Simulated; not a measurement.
# How long does CCSD(T) take for C2H10MoO2Si2?

C2H10MoO2Si2 has 17 atoms, and is taken here as neutral and with spin multiplicity 1. A run at the CCSD(T)/def2-SVP level (173 basis functions) took 2.1 min, on 4 threads of an Arm Neoverse V2, building on an earlier run.

Neighbour distances include: Mo–O 1.70 Å, Mo–C 2.10 Å, Si–C 1.90 Å, Si–H 1.50 to 1.51 Å. Single points, computed with an electronic-structure code. Settings: no search from other starts; core potential; started from an earlier run. Hardware for each run: 4 threads of an Arm Neoverse V2.

| Method | Basis | Energy (hartree) | Correlation energy (hartree) | HOMO–LUMO gap (eV) | Dipole (D) | Wall time | Notes |
| --- | --- | --- | --- | --- | --- | --- | --- |
| PBE-D4 | def2-TZVP (298 functions) | −879.56971 | – | 3.59 | 3.68 | 6.0 s | also forces |
| r²SCAN-D4 | def2-TZVP (298 functions) | −879.95759 | – | 3.95 | – | 11 s |  |
| PBE0-D4 | def2-TZVP (298 functions) | −879.56074 | – | 5.64 | – | 9.0 s |  |
| r²SCAN0-D4 | def2-TZVP (298 functions) | −879.83224 | – | 5.89 | – | 13 s |  |
| r²SCANh-D4 | def2-TZVP (298 functions) | −879.90640 | – | 4.72 | – | 14 s |  |
| B2PLYP | def2-TZVP (298 functions) | −879.55567 | – | – | – | 15 s | 14 frozen orbitals |
| MP2 | def2-TZVP (298 functions) | −878.40870 | −1.62129 | – | – | 9.5 s | 14 frozen orbitals |
| RPA@PBE | def2-TZVP (298 functions) | −879.12335 | −2.45437 | – | – | 15 s | 14 frozen orbitals |
| CCSD(T) | def2-SVP (173 functions) | −877.68456 | −1.40666 | – | – | 2.1 min | 14 frozen orbitals |

No ratio to PBE-D4/def2-TZVP is drawn for the higher levels, since the runs differ in settings.

The CCSD(T)/def2-SVP run was launched with `dft run in.yaml --threads 4 --pin off --events-out ev --progress --plain --max-ram 4787MiB`.

Times are wall-clock times, each measured once on a shared host, where other jobs can slow it. The program was a development build of December 2026, and later builds may differ in speed. The results hold for the settings shown, and need not be converged.
